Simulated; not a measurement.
Si3NH11O at 2 levels of theory: results, times and hardware

Si3NH11O has 16 atoms, and is taken here as neutral and with spin multiplicity 1. A geometry optimisation at the PBE0/def2-SVP level (137 basis functions) needed 71 s, on 4 threads of an Arm Neoverse V1. Every run below took under five minutes.

Neighbour distances at the start include: Si–Si 2.35 Å, Si–O 1.67 Å, Si–N 1.80 Å, Si–H 1.49 to 1.51 Å. No bond of normal length joins Si2NH7 and SiH4O, which come within 2.25 Å. Geometry optimisation, computed with an electronic-structure code. Settings: def2-SVP (137 functions). PBE0 took 71 s on 4 threads of an Arm Neoverse V1. Result: energy −1004.21402 hartree, dipole 3.02 D.

Neighbour distances at the start include: Si–Si 2.26 Å, Si–O 1.69 Å, Si–N 1.77 Å, Si–H 1.49 to 1.51 Å. No bond of normal length joins Si2NH7 and SiH4O, which come within 2.06 Å. Geometry optimisation, computed with an electronic-structure code. Settings: def2-SVP (137 functions). B3LYP-D4 took 73 s on 4 threads of an Arm Neoverse V1. Result: energy −1004.81968 hartree, dipole 1.48 D.

The PBE0 run was launched with:
    dft run input.yaml --threads 4 --pin off --max-ram 5120MiB --backend cpu --events-out ev --progress --plain --runs-dir out

Each time is the wall time of a single run on a shared host, where other jobs can slow it. The program was a development build of December 2026, and later builds may differ in speed. Unless noted, its times include a search for a lower state from other starts. The results hold for the settings shown, and need not be converged.
